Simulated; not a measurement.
# The cost of calculations on Ni36

The system is a slab of composition Ni36. A run at the r²SCAN level (36 atoms, 5×5×1 k mesh) took 2.2 min, on one NVIDIA H100 GPU and 4 threads of an AMD EPYC 7R13 (Zen 3). Every run below took under five minutes.

Cell: 36 atoms, edges of 7.467, 7.467 and 22.597 Å, angles of 90°, 90° and 60°. Single points with forces, run with an electronic-structure code. Settings: a 5×5×1 k mesh; spin-polarised. Each run used one NVIDIA H100 GPU and 4 threads of an AMD EPYC 7R13 (Zen 3).
- PBE (plane waves to 420 eV with PAW): 33 s; no gap, largest force 0.329 eV/Å, net moment 25.50 μB
- RPBE (plane waves to 420 eV with PAW): 22 s; no gap, largest force 0.339 eV/Å, net moment 25.57 μB
- r²SCAN (plane waves to 500 eV with PAW): 2.2 min; no gap, largest force 0.309 eV/Å, net moment 28.90 μB

No ratio to PBE is drawn for r²SCAN, since the runs differ in settings.

Times are wall-clock times, each measured once on a host shared with other jobs, which makes it rough. Other jobs may have used the GPU too. The times of the program are those of a development build of December 2026. The results hold for the settings shown, and need not be converged.
